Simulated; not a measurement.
# How long does HSE06 take for Cs3ZnH5?

The system is a crystal of composition Cs3ZnH5. A run at the HSE06 level (18 atoms, 4×4×4 k mesh) finished in 2.6 min, on one NVIDIA H100 GPU and 4 threads of an AMD EPYC 7R13 (Zen 3).

Cell: 18 atoms, space group I4/mcm, edges of 8.445 Å, angles of 121.6°, 121.6° and 87.3°, 23.07 Å³ per atom. Single points with forces, stress and bands on a path, run with an electronic-structure code. Settings: a 4×4×4 k mesh; no spin polarisation. Hardware for each run: one NVIDIA H100 GPU and 4 threads of an AMD EPYC 7R13 (Zen 3).
- PBE (plane waves to 420 eV with PAW): 3.6 s; gap 2.76 eV, pressure 0.6 GPa, largest force 0.118 eV/Å
- r²SCAN (plane waves to 500 eV with PAW): 4.5 s; gap 3.13 eV, pressure 0.0 GPa, largest force 0.002 eV/Å
- HSE06 (plane waves to 420 eV with PAW): 2.6 min; gap 3.71 eV, pressure 0.5 GPa, largest force 0.177 eV/Å
- PBE0 (plane waves to 420 eV with PAW; also fields on a grid): 2.2 min; gap 4.42 eV, pressure 0.5 GPa, largest force 0.174 eV/Å

No ratio to PBE is drawn for r²SCAN, HSE06 or PBE0, since the runs differ in settings. From PBE to HSE06 the gap goes from 2.76 to 3.71 eV.

Starting cell: 18 atoms, space group I4/mcm, edges of 8.539 Å, angles of 121.4°, 121.4° and 87.6°, 23.92 Å³ per atom. Relaxation of cell and atoms, computed with an electronic-structure code. Settings: plane waves to 500 eV with PAW; a 4×4×4 k mesh; no spin polarisation. r²SCAN took 9.9 s on one NVIDIA H100 GPU and 4 threads of an AMD EPYC 7R13 (Zen 3). Result: relaxed volume 23.07 Å³/atom, gap 3.13 eV.

Times are wall-clock times, each measured once on a shared host, where other jobs can slow it. Other jobs may have used the GPU too. The times of the program are those of a development build of December 2026. Gaps are read on the k mesh, which can miss the band edges. The results hold for the settings shown, and need not be converged.
